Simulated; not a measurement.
# The cost of calculations on Ni2H4

Ni2H4 has 6 atoms, and is taken here with a charge of −1 and with spin multiplicity 2. A run at the CCSD(T)/def2-TZVPD level (132 basis functions) needed 4.1 min, on 4 threads of an Arm Neoverse V2, building on an earlier run. Every run below took under five minutes.

Neighbour distances: Ni–Ni 2.36 Å, Ni–H 1.55 to 1.66 Å. Single points, computed with an electronic-structure code. Settings: unrestricted; no search from other starts. Each run used 4 threads of an Arm Neoverse V2.

| Method | Basis | Energy (hartree) | Correlation energy (hartree) | Wall time | Notes |
| --- | --- | --- | --- | --- | --- |
| LDA | def2-TZVPD (132 functions) | −3013.78285 | – | 1.4 s | started from an earlier run |
| PBE-D4 | def2-TZVPD (132 functions) | −3018.63750 | – | 3.0 s | started from an earlier run; also forces |
| r²SCAN-D4 | def2-TZVPD (132 functions) | −3019.06315 | – | 7.0 s | started from an earlier run |
| HF | 6-31G (62 functions) | −3015.40244 | – | 1.4 s |  |
| B3LYP-D4 | def2-TZVPD (132 functions) | −3019.17518 | – | 8.0 s | started from an earlier run |
| PBE0-D4 | def2-TZVPD (132 functions) | −3018.57573 | – | 7.0 s | started from an earlier run |
| ωB97M-V | def2-TZVPD (132 functions) | −3018.86067 | – | 38 s | started from an earlier run |
| RPA@PBE | def2-TZVPD (132 functions) | −3017.59918 | −2.06744 | 4.2 s | 10 frozen orbitals; started from an earlier run |
| CCSD(T) | def2-TZVPD (132 functions) | −3017.17378 | −1.26440 | 4.1 min | 10 frozen orbitals; started from an earlier run |

No ratio to PBE-D4/def2-TZVPD is drawn for the higher levels, since the runs differ in settings. The highest filled level lies above zero in at least one run, where the extra charge is then held only by the finite basis. ⟨S²⟩ of the unrestricted determinant reaches 2.64, against 0.75 for a pure spin state. The T1 diagnostic reaches 0.062, so coupled cluster is less dependable here than usual.

The CCSD(T)/def2-TZVPD run was launched with `dft run in.yaml --threads 4 --pin off --events-out ev --progress --plain --max-ram 3916MiB`.

Each time is the wall time of a single run on a shared host, where other jobs can slow it. The times of the program are those of a development build of December 2026. Results belong to these settings; their convergence is not shown here.
